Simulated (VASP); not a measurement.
# How long does r²SCAN take for Mg4H4O4F4?

The system is a disordered cell of composition Mg4H4O4F4. A run at the r²SCAN level (16 atoms, 4×3×4 k mesh) took 12 min in VASP, with 1 MPI rank on an Intel Xeon Platinum 8488C (Sapphire Rapids).

Cell: 16 atoms, edges of 5.564, 5.741 and 5.297 Å, angles of 84.3°, 84.4° and 81.4°, 10.37 Å³ per atom. Single point with forces and stress, computed with VASP 6.6.1. Settings: plane waves to 580 eV with PAW (F, H, Mg, O); a 4×3×4 k mesh; no spin polarisation. r²SCAN took 12 min with 1 MPI rank on an Intel Xeon Platinum 8488C (Sapphire Rapids). Result: no gap, pressure 1.5 GPa, largest force 6.907 eV/Å.

The forces show that the atoms are well away from equilibrium. The time of r²SCAN includes a first step with PBE, which took 3.5 min.

Another structure of this composition: 16 atoms, edges of 5.885, 5.246 and 5.706 Å, angles of 74.1°, 72.7° and 99.1°, 9.76 Å³ per atom. Single point with forces and stress, computed with VASP 6.6.1. Settings: plane waves to 520 eV with PAW (F, H, Mg, O); a 3×3×3 k mesh; no spin polarisation. PBE took 63 s with 1 MPI rank on an Intel Xeon 6975P-C (Granite Rapids). Result: no gap, pressure 6.4 GPa, largest force 5.145 eV/Å.

The forces show that the atoms are well away from equilibrium.

Each step of the r²SCAN run was launched with `mpirun -np 1 vasp_std > vasp.out`.

Times are wall-clock times, each measured once on a shared host, where other jobs can slow it. Results belong to these settings; their convergence is not shown here.
